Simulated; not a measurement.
CH8N2OSi: results and run times by method

CH8N2OSi (SMILES NC[SiH](N)O) has 13 atoms, and is taken here as neutral and with spin multiplicity 1. A run at the CCSD(T)/def2-TZVPP level (278 basis functions) finished in 3.2 min, on 4 threads of an Arm Neoverse V2.

Neighbour distances include: Si–O 1.65 Å, Si–N 1.71 Å, Si–C 1.87 Å, C–N 1.46 Å. Single points, run with an electronic-structure code. Hardware for each run: 4 threads of an Arm Neoverse V2.

Method     Basis                       Energy (hartree)  Correlation energy (hartree)  HOMO–LUMO gap (eV)  Dipole (D)  Wall time  Notes
PBE-D4     def2-TZVPP (278 functions)  −516.91776        –                             5.17                0.76        2.9 s      also forces
r²SCAN-D4  def2-TZVPP (278 functions)  −517.18660        –                             6.10                0.76        4.4 s      also forces
B3LYP-D4   def2-TZVPP (278 functions)  −517.37730        –                             6.93                0.75        4.3 s      also forces
PBE0-D4    def2-TZVPP (278 functions)  −516.96173        –                             7.48                –           2.7 s
ωB97X-V    def2-TZVPP (278 functions)  −517.21761        –                             11.86               –           7.5 s
B2PLYP     def2-TZVPP (278 functions)  −517.04109        –                             –                   –           5.5 s      9 frozen orbitals
MP2        def2-QZVPP (538 functions)  −516.47982        −1.04224                      –                   –           23 s       9 frozen orbitals
CCSD(T)    def2-TZVPP (278 functions)  −516.46328        −1.04646                      –                   –           3.2 min    9 frozen orbitals

With matching settings and hardware, r²SCAN-D4/def2-TZVPP took about 1.5 times as long as PBE-D4/def2-TZVPP, and B3LYP-D4/def2-TZVPP about 1.5 times. No ratio to PBE-D4/def2-TZVPP is drawn for the other higher levels, since the runs differ in settings.

The CCSD(T)/def2-TZVPP run was launched with:
    dft run in.yaml --threads 4 --pin off --events-out ev --progress --plain --max-ram 10444MiB

Times are wall-clock times, each measured once on a shared host, where other jobs can slow it. The times of the program are those of a development build of December 2026. Unless noted, its times include a search for a lower state from other starts. The results hold for the settings shown, and need not be converged.
